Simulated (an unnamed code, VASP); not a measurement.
# What PBE and r²SCAN cost for CoAu3

The system is a crystal of composition CoAu3. A run at the r²SCAN level (4 atoms, 10×10×10 k mesh) finished in 24 s in the unnamed code, on 1 thread of an Arm Neoverse V2.

Cell: 4 atoms, space group Pm-3m, edges of 4.024 Å, angles of 90°, 16.30 Å³ per atom. Single points with forces and stress, computed with the unnamed code. Settings: a 10×10×10 k mesh; no spin polarisation. Each run used 1 thread of an Arm Neoverse V2.

| Method | Basis | Gap (eV) | Pressure (GPa) | Wall time | Notes |
| --- | --- | --- | --- | --- | --- |
| PBE | PAW, 420 eV | none | −1.2 | 6.2 s |  |
| r²SCAN | PAW, 500 eV | none | −5.5 | 24 s | also fields on a grid |

No cost ratio is given, since the runs differ in settings.

The starting cell is the same as above. Relaxation of cell and atoms, computed with VASP 6.6.1. Further output: populations. Settings: plane waves to 600 eV with PAW (Au, Co); a 5×5×5 k mesh; spin-polarised; MS2 with 1 MPI rank on an Intel Xeon 6975P-C (Granite Rapids). Result: relaxed volume 15.80 Å³/atom, no gap, net moment 1.85 μB.

The r²SCAN run was launched with `dft run input.yaml --threads 1 --pin off --max-ram 2560MiB --backend cpu --events-out ev --progress --plain --runs-dir out`.

Each time is the wall time of a single run on a shared host, where other jobs can slow it. The times of the unnamed code are those of a development build of December 2026. Results belong to these settings; their convergence is not shown here.
